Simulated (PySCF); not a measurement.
# Timings for CH7FGe2: PBE, B3LYP and more

CH7FGe2 (SMILES F[CH]([GeH3])[GeH3]) has 11 atoms, and is taken here as neutral and with spin multiplicity 1. An NMR calculation at the B3LYP/pcSseg-2 level (296 basis functions) needed 81 s in PySCF, on 1 thread of an Arm Neoverse N1. Every run below took under five minutes.

Neighbour distances: Ge–C 1.97 Å, C–F 1.39 Å, Ge–H 1.54 Å, C–H 1.10 Å. NMR calculations, computed with PySCF 2.14.0 (with in-house routines). Settings: pcSseg-2 (296 functions); density fitting. Hardware for each run: 1 thread of an Arm Neoverse N1.
- OPBE: 98 s; mean C shielding 99.1 ppm, mean H shielding 26.90 ppm, HOMO–LUMO gap 6.30 eV
- PBE: 1.7 min; mean C shielding 88.9 ppm, mean H shielding 26.79 ppm, HOMO–LUMO gap 6.11 eV
- B3LYP: 81 s; mean C shielding 91.3 ppm, mean H shielding 27.13 ppm, HOMO–LUMO gap 7.70 eV
- CAM-B3LYP: 2.0 min; mean C shielding 96.7 ppm, mean H shielding 27.09 ppm, HOMO–LUMO gap 10.30 eV
- PBE0: 84 s; mean C shielding 100.0 ppm, mean H shielding 26.97 ppm, HOMO–LUMO gap 8.15 eV

On like hardware and at like settings, PBE0 took about 0.84 times as long as PBE. A ratio under one can come from fewer iterations or a quieter host.

Times are wall-clock times, each measured once on a shared host, where other jobs can slow it. Results belong to these settings; their convergence is not shown here.
